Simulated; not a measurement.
Rb2 at 4 levels of theory: results, times and hardware

Rb2 (SMILES [Rb][Rb]) has 2 atoms, and is taken here as neutral and with spin multiplicity 3, which need not be its ground state. A run at the B3LYP-D4/def2-QZVPP level (126 basis functions) finished in 8.4 s, on 2 threads of an Arm Neoverse V1. Every run below took under a minute.

Neighbour distances: Rb–Rb 5.30 Å. Single points, computed with an electronic-structure code. Settings: def2-QZVPP (126 functions); unrestricted; core potential. Hardware for each run: 2 threads of an Arm Neoverse V1.

Method     Energy (hartree)  Wall time
PBE-D4     −48.17168         15 s
r²SCAN-D4  −48.19485         27 s
B3LYP-D4   −48.20683         8.4 s
PBE0-D4    −48.16973         14 s

No ratio to PBE-D4 is drawn for r²SCAN-D4, B3LYP-D4 or PBE0-D4, because of searches for a lower state.

The B3LYP-D4 run was launched with:
    dft run input.yaml --threads 2 --pin off --max-ram 5120MiB --backend cpu --events-out ev --progress --plain --runs-dir out

Times are wall-clock times, each measured once on a host shared with other jobs, which makes it rough. The times of the program are those of a development build of December 2026. Unless noted, its times include a search for a lower state from other starts. The results hold for the settings shown, and need not be converged.
